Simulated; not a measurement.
# The cost of calculations on C2FO2

C2FO2 (SMILES O=C=C([O-])F) has 5 atoms, and is taken here with a charge of −1 and with spin multiplicity 1. A run at the CCSD(T)/def2-SVPD level (109 basis functions) took 14 s, on 2 threads of an Arm Neoverse V1.

Neighbour distances: C–F 1.42 Å, C–O 1.21 to 1.22 Å, C–C 1.46 Å. Single points, run with an electronic-structure code. Each run used 2 threads of an Arm Neoverse V1.
- PBE0 (def2-TZVPD, 194 functions; also forces): 3.9 s; energy −326.28776 hartree, HOMO–LUMO gap 3.75 eV
- MP2 (def2-TZVPPD, 194 functions; 5 frozen orbitals): 4.2 s; energy −326.01903 hartree, correlation energy −1.02562 hartree
- CCSD(T) (def2-SVPD, 109 functions; 5 frozen orbitals): 14 s; energy −325.49857 hartree, correlation energy −0.88261 hartree

No ratio to PBE0/def2-TZVPD is drawn for MP2/def2-TZVPPD or CCSD(T)/def2-SVPD, since the runs differ in settings. The highest filled level lies above zero in at least one run, where the extra charge is then held only by the finite basis.

Another geometry was used too. Neighbour distances: C–F 1.53 Å, C–O 1.22 to 1.23 Å, C–C 1.35 Å. Single point, computed with an electronic-structure code. Settings: def2-SVPD (109 functions); no search from other starts. r²SCAN-D4 took 1.4 s on 2 threads of an Arm Neoverse V1. Result: energy −326.10618 hartree.

The CCSD(T)/def2-SVPD run was launched with `dft run input.yaml --threads 2 --pin off --max-ram 4350MiB --events-out events.jsonl --progress --plain --runs-dir runs`.

Times are wall-clock times, each measured once on a host shared with other jobs, which makes it rough. The program was a development build of December 2026, and later builds may differ in speed. Unless noted, its times include a search for a lower state from other starts. Results belong to these settings; their convergence is not shown here.
